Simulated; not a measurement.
# The cost of calculations on GeNH8OF

GeNH8OF has 12 atoms, and is taken here as neutral and with spin multiplicity 1. A geometry optimisation at the PBE0-D4/def2-SVP level (114 basis functions) finished in 1.9 min, on 2 threads of an Intel Xeon at 2.8 GHz (Skylake/Cascade Lake). Every run below took under five minutes.

Neighbour distances at the start include: Ge–O 1.84 Å, Ge–H 1.53 to 1.54 Å, F–H 0.92 Å, O–H 0.96 Å. No bond of normal length joins GeH4O, HF and NH3, which come within 1.82 Å. Geometry optimisation, computed with an electronic-structure code. Settings: def2-SVP (114 functions). PBE0-D4 took 1.9 min on 2 threads of an Intel Xeon at 2.8 GHz (Skylake/Cascade Lake). Result: energy −2310.71109 hartree, dipole 2.10 D.

Neighbour distances at the start include: Ge–O 1.84 Å, Ge–H 1.52 to 1.53 Å, F–H 0.91 Å, O–H 0.96 Å. No bond of normal length joins GeH4O, HF and NH3, which come within 1.83 Å. Geometry optimisation, run with an electronic-structure code. Settings: def2-SVP (114 functions). BHLYP took 4.5 min on 2 threads of an Arm Neoverse N1. Result: energy −2311.07550 hartree, dipole 2.25 D.

The PBE0-D4 run was launched with `dft run input.yaml --threads 2 --pin off --max-ram 3072MiB --backend cpu --events-out ev --progress --plain --runs-dir out`.

Times are wall-clock times, each measured once on a shared host, where other jobs can slow it. The times of the program are those of a development build of December 2026. Unless noted, its times include a search for a lower state from other starts. Results belong to these settings; their convergence is not shown here.
